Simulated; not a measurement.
# Timings for BF4: PBE, PBE0 and more

BF4 has 5 atoms, and is taken here with a charge of −1 and with spin multiplicity 3, which need not be its ground state. A run at the PBE0-D4/def2-TZVPD level (197 basis functions) needed 8.5 s, on 4 threads of an Intel Xeon Platinum 8488C (Sapphire Rapids). Every run below took under ten seconds.

Neighbour distances: B–F 1.42 Å. Single points, computed with an electronic-structure code. Settings: def2-TZVPD (197 functions); unrestricted; no search from other starts. Each run used 4 threads of an Intel Xeon Platinum 8488C (Sapphire Rapids).

| Method | Energy (hartree) | Wall time | Notes |
| --- | --- | --- | --- |
| PBE-D4 | −424.05075 | 3.1 s | started from an earlier run |
| r²SCAN-D4 | −424.26951 | 6.0 s | started from an earlier run |
| PBE0-D4 | −424.01418 | 8.5 s |  |

No ratio to PBE-D4 is drawn for r²SCAN-D4 or PBE0-D4, because of different settings or a start from an earlier run. The highest filled level lies above zero in at least one run, where the extra charge is then held only by the finite basis.

The PBE0-D4 run was launched with `dft run in.yaml --threads 4 --pin off --events-out ev --progress --plain --max-ram 3916MiB`.

Times are wall-clock times, each measured once on a shared host, where other jobs can slow it. The program was a development build of December 2026, and later builds may differ in speed. Results belong to these settings; their convergence is not shown here.
